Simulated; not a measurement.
# What PBE and r²SCAN cost for LaScSb

The system is a crystal of composition LaScSb. A relaxation of cell and atoms at the r²SCAN level (6 atoms, 10×10×10 k mesh) took 21 s, on 8 threads of an AMD EPYC 9R45 (Zen 5). Every run below took under a minute.

Starting cell: 6 atoms, space group I4/mmm, edges of 9.001 Å, angles of 150.6°, 150.6° and 42.1°, 29.24 Å³ per atom. Relaxations of cell and atoms, run with an electronic-structure code. Settings: a 10×10×10 k mesh; no spin polarisation.

| Method | Basis | Relaxed volume (Å³/atom) | Gap (eV) | Wall time | Hardware | Notes |
| --- | --- | --- | --- | --- | --- | --- |
| PBE | PAW, 420 eV | 28.81 | none | 21 s | 8 threads, Intel Xeon 6975P-C (Granite Rapids) | also fields on a grid |
| PBEsol | PAW, 420 eV | 27.64 | none | 23 s | 8 threads, Intel Xeon 6975P-C (Granite Rapids) | also fields on a grid |
| r²SCAN | PAW, 500 eV | 28.85 | none | 21 s | 8 threads, AMD EPYC 9R45 (Zen 5) |  |

No ratio to PBE is drawn for r²SCAN, since the runs differ in hardware and settings.

The r²SCAN run was launched with `dft run input.yaml --threads 8 --pin off --max-ram 14336MiB --backend cpu --events-out ev --progress --plain --runs-dir out`.

Times are wall-clock times, each measured once on a host shared with other jobs, which makes it rough. The program was a development build of December 2026, and later builds may differ in speed. Results belong to these settings; their convergence is not shown here.
